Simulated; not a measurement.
# C4H5ClSSi: results and run times by method

C4H5ClSSi (SMILES [SiH3]c1csc(Cl)c1) has 12 atoms, and is taken here as neutral and with spin multiplicity 1. A run at the CCSD(T)/def2-SVP level (135 basis functions) finished in 24 s, on 2 threads of an Intel Xeon Platinum 8259CL (Cascade Lake).

Neighbour distances include: C–Cl 1.72 Å, C–S 1.73 to 1.74 Å, Si–C 1.87 Å, C–C 1.37 to 1.44 Å. Single points, computed with an electronic-structure code. Each run used 2 threads of an Intel Xeon Platinum 8259CL (Cascade Lake).

| Method | Basis | Energy (hartree) | Correlation energy (hartree) | Wall time | Notes |
| --- | --- | --- | --- | --- | --- |
| MP2 | def2-TZVPP (320 functions) | −1301.53047 | −1.12187 | 19 s | 19 frozen orbitals |
| CCSD(T) | def2-SVP (135 functions) | −1300.82018 | −0.98484 | 24 s | 19 frozen orbitals |

No cost ratio is given, since the runs differ in settings.

Another geometry was used too. Neighbour distances include: C–Cl 1.71 Å, C–S 1.72 to 1.74 Å, Si–C 1.88 Å, C–C 1.36 to 1.42 Å. Single point, computed with an electronic-structure code. Settings: def2-SVP (135 functions); no search from other starts. r²SCAN-D4 took 3.3 s on 2 threads of an Intel Xeon Platinum 8259CL (Cascade Lake). Result: energy −1302.65258 hartree, HOMO–LUMO gap 4.40 eV.

The CCSD(T)/def2-SVP run was launched with `dft run input.yaml --threads 2 --pin off --max-ram 5220MiB --events-out events.jsonl --progress --plain --runs-dir runs`.

Each time is the wall time of a single run on a shared host, where other jobs can slow it. The times of the program are those of a development build of December 2026. Unless noted, its times include a search for a lower state from other starts. Results belong to these settings; their convergence is not shown here.
